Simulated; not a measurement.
# Timings for Al47N47S: PBE, HSE06 and more

The system is a supercell of composition Al47N47S with a charge of −2 per cell. A run at the HSE06 level (95 atoms, 1×1×1 shifted k mesh) took 19 s, on one NVIDIA H100 GPU and 4 threads of an AMD EPYC 7R13 (Zen 3), building on an earlier run. Every run below took under a minute.

Cell: 95 atoms, edges of 10.842, 10.842 and 10.035 Å, angles of 90°, 90° and 120°, 10.75 Å³ per atom. Single points with forces, computed with an electronic-structure code. Settings: a 1×1×1 shifted k mesh; no spin polarisation. Hardware for each run: one NVIDIA H100 GPU and 4 threads of an AMD EPYC 7R13 (Zen 3).

| Method | Basis | Gap (eV) | Largest force (eV/Å) | Wall time | Notes |
| --- | --- | --- | --- | --- | --- |
| PBE | PAW (an earlier set), 420 eV | 3.88 | 0.008 | 4.2 s | started from an earlier run |
| r²SCAN | PAW (an earlier set), 500 eV | 4.43 | 0.306 | 7.0 s |  |
| HSE06 | PAW (an earlier set), 420 eV | 5.20 | 0.262 | 19 s | started from an earlier run; also populations and analysis of states |

No ratio to PBE is drawn for r²SCAN or HSE06, since the runs differ in settings. The gap is 1.32 eV wider with HSE06 than with PBE.

Times are wall-clock times, each measured once on a host shared with other jobs, which makes it rough. Other jobs may have used the GPU too. The times of the program are those of a development build of December 2026. Gaps lie between the cell's highest filled and lowest empty level on the k mesh. The results hold for the settings shown, and need not be converged.
